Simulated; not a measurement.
# C6Si4: results and run times by method

C6Si4 has 10 atoms, and is taken here as neutral and with spin multiplicity 3, which need not be its ground state. A run at the PBE0-D4/def2-TZVP level (334 basis functions) needed 39 s, on 4 threads of an Arm Neoverse V2.

Neighbour distances: Si–Si 2.33 Å, Si–C 1.79 to 1.92 Å, C–C 1.32 to 1.47 Å. Single points, run with an electronic-structure code. Settings: unrestricted; no search from other starts. Each one ran with 4 threads of an Arm Neoverse V2.

| Method | Basis | Energy (hartree) | Wall time | Notes |
| --- | --- | --- | --- | --- |
| PBE-D4 | def2-TZVP (334 functions) | −1385.57790 | 24 s | started from an earlier run |
| r²SCAN-D4 | def2-TZVP (334 functions) | −1386.17553 | 54 s | started from an earlier run |
| PBE0-D4 | def2-TZVP (334 functions) | −1385.65189 | 39 s |  |
| B2PLYP | 6-31G (106 functions) | −1385.19927 | 17 s | 26 frozen orbitals; also forces |

No ratio to PBE-D4/def2-TZVP is drawn for r²SCAN-D4/def2-TZVP, PBE0-D4/def2-TZVP or B2PLYP/6-31G, because of different settings or a start from an earlier run.

The PBE0-D4/def2-TZVP run was launched with `dft run in.yaml --threads 4 --pin off --events-out ev --progress --plain --max-ram 4787MiB`.

Times are wall-clock times, each measured once on a host shared with other jobs, which makes it rough. The program was a development build of December 2026, and later builds may differ in speed. Results belong to these settings; their convergence is not shown here.
